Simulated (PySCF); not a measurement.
# What ωB97X-D and PBE0 cost for C6H5F3O

C6H5F3O (SMILES O=C(C(F)(F)F)C12CC1C2) has 15 atoms, and is taken here as neutral and with spin multiplicity 1. An NMR calculation at the PBE0/pcSseg-1 level (195 basis functions) needed 29 s in PySCF, on 1 thread of an Arm Neoverse V1.

Neighbour distances: C–F 1.33 to 1.35 Å, C–O 1.21 Å, C–C 1.43 to 1.56 Å, C–H 1.07 to 1.08 Å. NMR calculations, run with PySCF 2.14.0 (with in-house routines). Settings: density fitting. Each one ran with 1 thread of an Arm Neoverse V1.

| Method | Basis | Mean C shielding (ppm) | Mean H shielding (ppm) | HOMO–LUMO gap (eV) | Wall time | Notes |
| --- | --- | --- | --- | --- | --- | --- |
| PBE0 | pcSseg-1 (195 functions) | 112.2 | 29.56 | 6.30 | 29 s | also field gradients |
| ωB97X-D | MINI (55 functions) | 175.3 | 28.11 | 9.63 | 19 s | also fields on a grid |

No cost ratio is given, since the runs differ in settings.

Times are wall-clock times, each measured once on a shared host, where other jobs can slow it. Results belong to these settings; their convergence is not shown here.
